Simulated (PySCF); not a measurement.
# C3H5N2O2: results and run times by method

C3H5N2O2 (SMILES N#CCC(N)([O-])O) has 12 atoms, and is taken here with a charge of −1 and with spin multiplicity 1. An NMR calculation at the PBE0/pcSseg-1 level (144 basis functions) needed 12 s in PySCF, on 1 thread of an Arm Neoverse V1. Every run below took under a minute.

Neighbour distances include: C–O 1.29 to 1.48 Å, C–N 1.16 to 1.47 Å, C–C 1.45 to 1.58 Å, O–H 0.96 Å. NMR calculation, computed with PySCF 2.14.0 (with in-house routines). Settings: pcSseg-1 (144 functions); density fitting. PBE0 took 12 s on 1 thread of an Arm Neoverse V1. Result: mean C shielding 92.5 ppm, mean H shielding 30.01 ppm, HOMO–LUMO gap 6.41 eV.

The geometry is the same as above. Single point, run with PySCF 2.14.0 (with in-house routines). Settings: ma-def2-TZVP (275 functions); density fitting; continuum solvent, dichloromethane. ωB97X-D3(BJ) took 18 s on 1 thread of an Arm Neoverse V1. Result: energy −377.66536 hartree, HOMO–LUMO gap 9.65 eV.

Each time is the wall time of a single run on a host shared with other jobs, which makes it rough. The results hold for the settings shown, and need not be converged.
